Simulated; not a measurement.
# Timings for CHOSb: HF and r²SCAN

CHOSb (SMILES [C-]1=[O+][SbH]1) has 4 atoms, and is taken here as neutral and with spin multiplicity 1. A run at the r²SCAN-D4/def2-SVP level (59 basis functions) needed 0.79 s, on 2 threads of an Arm Neoverse V2. Every run below took under ten seconds.

Neighbour distances: Sb–O 2.31 Å, C–Sb 2.28 Å, C–O 1.18 Å, Sb–H 1.73 Å. Single points, run with an electronic-structure code. Each run used 2 threads of an Arm Neoverse V2.
- r²SCAN-D4 (def2-SVP, 59 functions; no search from other starts; core potential): 0.79 s; energy −354.02794 hartree
- HF (STO-3G, 38 functions): 0.21 s; energy −6363.07253 hartree

No cost ratio is given, since the runs differ in settings.

The r²SCAN-D4/def2-SVP run was launched with `dft run input.yaml --threads 2 --pin off --max-ram 4350MiB --events-out events.jsonl --progress --plain --runs-dir runs`.

Each time is the wall time of a single run on a shared host, where other jobs can slow it. The program was a development build of December 2026, and later builds may differ in speed. Unless noted, its times include a search for a lower state from other starts. The results hold for the settings shown, and need not be converged.
